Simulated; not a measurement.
# How long does MP2 take for C5O?

C5O (SMILES [C-]#CC#CC#[O+]) has 6 atoms, and is taken here as neutral and with spin multiplicity 1. A geometry optimisation at the MP2/def2-TZVPP level (186 basis functions) took 53 s, on 2 threads of an Intel Xeon Platinum 8175M (Skylake). Every run below took under a minute.

Neighbour distances at the start: C–O 1.17 Å, C–C 1.28 to 1.31 Å. Geometry optimisations, run with an electronic-structure code.

| Method | Basis | Energy (hartree) | Dipole (D) | Wall time | Hardware | Notes |
| --- | --- | --- | --- | --- | --- | --- |
| PBE-D4 | def2-SVP (84 functions) | −265.05309 | 3.60 | 4.1 s | 2 threads, Intel Xeon Platinum 8175M (Skylake) |  |
| r²SCAN-D4 | def2-TZVPP (186 functions) | −265.50322 | 3.67 | 15 s | 4 threads, Intel Xeon at 2.7 GHz |  |
| HF | 6-31G* (90 functions) | −263.97726 | 3.37 | 8.3 s | 2 threads, Intel Xeon Platinum 8175M (Skylake) |  |
| B3LYP-D4 | def2-TZVPP (186 functions) | −265.65574 | 3.60 | 14 s | 4 threads, Intel Xeon at 2.7 GHz |  |
| PBE0-D4 | def2-TZVPP (186 functions) | −265.32644 | 3.71 | 19 s | 2 threads, Intel Xeon Platinum 8175M (Skylake) |  |
| B2PLYP | def2-TZVPP (186 functions) | −265.44322 | – | 35 s | 4 threads, Intel Xeon Platinum 8259CL (Cascade Lake) | 6 frozen orbitals |

No ratio to PBE-D4/def2-SVP is drawn for the higher levels, since the runs differ in hardware or settings.

Neighbour distances at the start: C–O 1.15 Å, C–C 1.26 to 1.29 Å. Geometry optimisation, run with an electronic-structure code. Settings: def2-TZVPP (186 functions). MP2 (6 frozen orbitals) took 53 s on 2 threads of an Intel Xeon Platinum 8175M (Skylake). Result: energy −265.03036 hartree, correlation energy −0.95728 hartree.

The MP2/def2-TZVPP run was launched with `dft run input.yaml --threads 2 --pin off --max-ram 5120MiB --backend cpu --events-out ev --progress --plain --runs-dir out`.

Times are wall-clock times, each measured once on a shared host, where other jobs can slow it. The program was a development build of December 2026, and later builds may differ in speed. Unless noted, its times include a search for a lower state from other starts. The results hold for the settings shown, and need not be converged.
